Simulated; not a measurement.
# The cost of calculations on C2H8BN

C2H8BN (SMILES CBCN) has 12 atoms, and is taken here as neutral and with spin multiplicity 1. A run at the CCSD(T)/def2-TZVPP level (236 basis functions) needed 8.6 min, on 2 threads of an Arm Neoverse V1. Every run below took under ten minutes.

Neighbour distances include: C–N 1.45 Å, B–C 1.56 Å, N–H 1.01 Å, C–H 1.09 to 1.11 Å. Single points, run with an electronic-structure code. Hardware for each run: 2 threads of an Arm Neoverse V1.

| Method | Basis | Energy (hartree) | Correlation energy (hartree) | HOMO–LUMO gap (eV) | Dipole (D) | Wall time | Notes |
| --- | --- | --- | --- | --- | --- | --- | --- |
| LDA | def2-TZVPP (236 functions) | −159.15578 | – | 3.38 | – | 1.6 s |  |
| revPBE-D4 | def2-TZVPP (236 functions) | −160.64699 | – | 3.60 | – | 2.7 s |  |
| B97M-V | def2-TZVPP (236 functions) | −160.67983 | – | 4.35 | – | 12 s |  |
| r²SCAN-D4 | def2-TZVPP (236 functions) | −160.57422 | – | 4.24 | 1.31 | 6.0 s | also forces |
| HSE06-D4 | def2-TZVPP (236 functions) | −160.46824 | – | 5.24 | – | 3.8 s |  |
| PBE0-D4 | def2-TZVPP (236 functions) | −160.47891 | – | 6.03 | – | 3.5 s |  |
| r²SCANh-D4 | def2-TZVPP (236 functions) | −160.56904 | – | 5.14 | – | 6.0 s |  |
| PBE-QIDH | def2-TZVPP (236 functions) | −160.45103 | – | – | – | 7.0 s | 4 frozen orbitals |
| MP2 | def2-QZVPP (468 functions) | −160.29907 | −0.71447 | – | – | 31 s | 4 frozen orbitals |
| RPA@PBE | def2-TZVPP (236 functions) | −160.68165 | −1.14193 | – | – | 8.0 s | 4 frozen orbitals |
| CCSD(T) | def2-TZVPP (236 functions) | −160.31892 | −0.74240 | – | – | 8.6 min | 4 frozen orbitals |

On like hardware and at like settings, PBE-QIDH/def2-TZVPP took about 4.2 times as long as LDA/def2-TZVPP, RPA@PBE/def2-TZVPP about 4.9 times and CCSD(T)/def2-TZVPP about 310 times. No ratio to LDA/def2-TZVPP is drawn for r²SCAN-D4/def2-TZVPP or MP2/def2-QZVPP, since the runs differ in settings.

The CCSD(T)/def2-TZVPP run was launched with `dft run in.yaml --threads 2 --pin off --events-out ev --progress --plain --max-ram 4352MiB`.

Each time is the wall time of a single run on a host shared with other jobs, which makes it rough. The times of the program are those of a development build of December 2026. Unless noted, its times include a search for a lower state from other starts. Results belong to these settings; their convergence is not shown here.
